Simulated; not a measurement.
# What HF and r²SCAN cost for SiSbNH2F

SiSbNH2F (SMILES F[Si][NH+]=[SbH]) has 6 atoms, and is taken here with a charge of +1 and with spin multiplicity 1. A run at the r²SCAN-D4/def2-SVP level (82 basis functions) finished in 1.4 s, on 2 threads of an Arm Neoverse V2. Every run below took under ten seconds.

Neighbour distances include: Sb–N 1.94 Å, Si–F 1.64 Å, Si–N 1.78 Å, Sb–H 1.72 Å. Single points, run with an electronic-structure code. Each one ran with 2 threads of an Arm Neoverse V2.

| Method | Basis | Energy (hartree) | HOMO–LUMO gap (eV) | Wall time | Notes |
| --- | --- | --- | --- | --- | --- |
| r²SCAN-D4 | def2-SVP (82 functions) | −685.07128 | 1.35 | 1.4 s | no search from other starts; core potential |
| HF | STO-3G (48 functions) | −6689.75710 | – | 0.30 s |  |

No cost ratio is given, since the runs differ in settings.

The r²SCAN-D4/def2-SVP run was launched with `dft run input.yaml --threads 2 --pin off --max-ram 4350MiB --events-out events.jsonl --progress --plain --runs-dir runs`.

Each time is the wall time of a single run on a host shared with other jobs, which makes it rough. The program was a development build of December 2026, and later builds may differ in speed. Unless noted, its times include a search for a lower state from other starts. Results belong to these settings; their convergence is not shown here.
